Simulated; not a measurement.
# Timings for NbN2H3Cl2: HF and r²SCAN

NbN2H3Cl2 has 8 atoms, and is taken here as neutral and with spin multiplicity 3, which need not be its ground state. A run at the r²SCAN-D4/def2-SVP level (110 basis functions) took 7.5 s, on 2 threads of an Arm Neoverse V2. Every run below took under ten seconds.

Neighbour distances include: Nb–Cl 2.20 to 2.28 Å, Nb–N 1.84 Å, N–N 1.28 Å, Nb–H 1.66 Å. Single points, run with an electronic-structure code. Settings: unrestricted. Each one ran with 2 threads of an Arm Neoverse V2.

| Method | Basis | Energy (hartree) | Wall time | Notes |
| --- | --- | --- | --- | --- |
| r²SCAN-D4 | def2-SVP (110 functions) | −1088.27024 | 7.5 s | no search from other starts; core potential |
| HF | STO-3G (58 functions) | −4734.50991 | 3.6 s |  |

No cost ratio is given, since the runs differ in settings.

The r²SCAN-D4/def2-SVP run was launched with `dft run input.yaml --threads 2 --pin off --max-ram 5220MiB --events-out events.jsonl --progress --plain --runs-dir runs`.

Each time is the wall time of a single run on a host shared with other jobs, which makes it rough. The program was a development build of December 2026, and later builds may differ in speed. Unless noted, its times include a search for a lower state from other starts. The results hold for the settings shown, and need not be converged.
